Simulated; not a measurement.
# Li2N at 3 levels of theory: results, times and hardware

Li2N has 3 atoms, and is taken here with a charge of −1 and with spin multiplicity 3, which need not be its ground state. A run at the PBE0-D4/def2-TZVPD level (71 basis functions) needed 3.1 s, on 4 threads of an Arm Neoverse V2. Every run below took under ten seconds.

Neighbour distances: Li–N 1.75 Å. Single points, computed with an electronic-structure code. Settings: def2-TZVPD (71 functions); unrestricted; no search from other starts. Hardware for each run: 4 threads of an Arm Neoverse V2.

| Method | Energy (hartree) | Wall time | Notes |
| --- | --- | --- | --- |
| PBE-D4 | −69.62213 | 1.8 s | started from an earlier run |
| r²SCAN-D4 | −69.68632 | 2.4 s | started from an earlier run |
| PBE0-D4 | −69.62019 | 3.1 s |  |

No ratio to PBE-D4 is drawn for r²SCAN-D4 or PBE0-D4, because of different settings or a start from an earlier run. The highest filled level lies above zero in at least one run, where the extra charge is then held only by the finite basis.

The PBE0-D4 run was launched with `dft run in.yaml --threads 4 --pin off --events-out ev --progress --plain --max-ram 3916MiB`.

Times are wall-clock times, each measured once on a shared host, where other jobs can slow it. The times of the program are those of a development build of December 2026. The results hold for the settings shown, and need not be converged.
